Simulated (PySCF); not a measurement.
# C3N: results and run times by method

C3N has 4 atoms, and is taken here with a charge of +1 and with spin multiplicity 3, which need not be its ground state. A run at the PBE0-D3(BJ)/def2-TZVP level (124 basis functions) took 3.7 s in PySCF, on 1 thread of an AMD EPYC 7B13 (Zen 3).

Neighbour distances: C–N 1.19 Å, C–C 1.25 to 1.34 Å. Single points, run with PySCF 2.14.0 (with in-house routines). Settings: def2-TZVP (124 functions); unrestricted; density fitting. Hardware for each run: 1 thread of an AMD EPYC 7B13 (Zen 3).
- BP86-D3(BJ): 6.1 s; energy −168.49378 hartree
- B97-2: 3.8 s; energy −168.41008 hartree
- PBE0-D3(BJ): 3.7 s; energy −168.26674 hartree
- ωB97X-D3(BJ): 4.8 s; energy −168.51717 hartree

On like hardware and at like settings, PBE0-D3(BJ) took about 0.60 times as long as BP86-D3(BJ). A ratio under one can come from fewer iterations or a quieter host.

Times are wall-clock times, each measured once on a host shared with other jobs, which makes it rough. Results belong to these settings; their convergence is not shown here.
